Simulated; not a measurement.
# The cost of calculations on B5As5

B5As5 has 10 atoms, and is taken here with a charge of −1 and with spin multiplicity 2. A run at the B2PLYP/def2-SVP level (230 basis functions) finished in 40 s, on 4 threads of an Arm Neoverse V1, building on an earlier run.

Neighbour distances: As–As 2.36 Å, B–As 1.93 to 2.18 Å, B–B 1.70 to 1.78 Å. Single points, computed with an electronic-structure code. Settings: def2-SVP (230 functions); unrestricted; no search from other starts. Each run used 4 threads of an Arm Neoverse V1.

| Method | Energy (hartree) | Wall time | Notes |
| --- | --- | --- | --- |
| PBE-D4 | −11300.50011 | 13 s | started from an earlier run |
| PBE0-D4 | −11300.82912 | 27 s |  |
| B2PLYP | −11300.24476 | 40 s | 50 frozen orbitals; started from an earlier run |

No ratio to PBE-D4 is drawn for PBE0-D4 or B2PLYP, because of different settings or a start from an earlier run.

The B2PLYP run was launched with `dft run in.yaml --threads 4 --pin off --events-out ev --progress --plain --max-ram 6963MiB`.

Times are wall-clock times, each measured once on a host shared with other jobs, which makes it rough. The program was a development build of December 2026, and later builds may differ in speed. The results hold for the settings shown, and need not be converged.
